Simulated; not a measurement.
# What PBE0 and CCSD(T) cost for CH4GaLi

CH4GaLi has 7 atoms, and is taken here as neutral and with spin multiplicity 1. A run at the CCSD(T)/def2-TZVPP level (154 basis functions) took 48 s, on 1 thread of an Arm Neoverse V1. Every run below took under a minute.

Neighbour distances include: Ga–C 2.26 Å, Li–Ga 2.63 Å, Li–C 2.00 Å, Ga–H 1.87 Å. Single points, computed with an electronic-structure code. Hardware for each run: 1 thread of an Arm Neoverse V1.

| Method | Basis | Energy (hartree) | Correlation energy (hartree) | HOMO–LUMO gap (eV) | Dipole (D) | Wall time | Notes |
| --- | --- | --- | --- | --- | --- | --- | --- |
| PBE0 | def2-TZVPD (144 functions) | −1972.55507 | – | 3.94 | 5.19 | 5.4 s | also forces |
| CCSD(T) | def2-TZVPP (154 functions) | −1971.38280 | −0.50065 | – | – | 48 s | 10 frozen orbitals |

No ratio is drawn from the two times, since the runs differ in settings.

The CCSD(T)/def2-TZVPP run was launched with `dft run input.yaml --threads 1 --pin off --max-ram 2610MiB --events-out events.jsonl --progress --plain --runs-dir runs`.

Each time is the wall time of a single run on a host shared with other jobs, which makes it rough. The times of the program are those of a development build of December 2026. Unless noted, its times include a search for a lower state from other starts. Results belong to these settings; their convergence is not shown here.
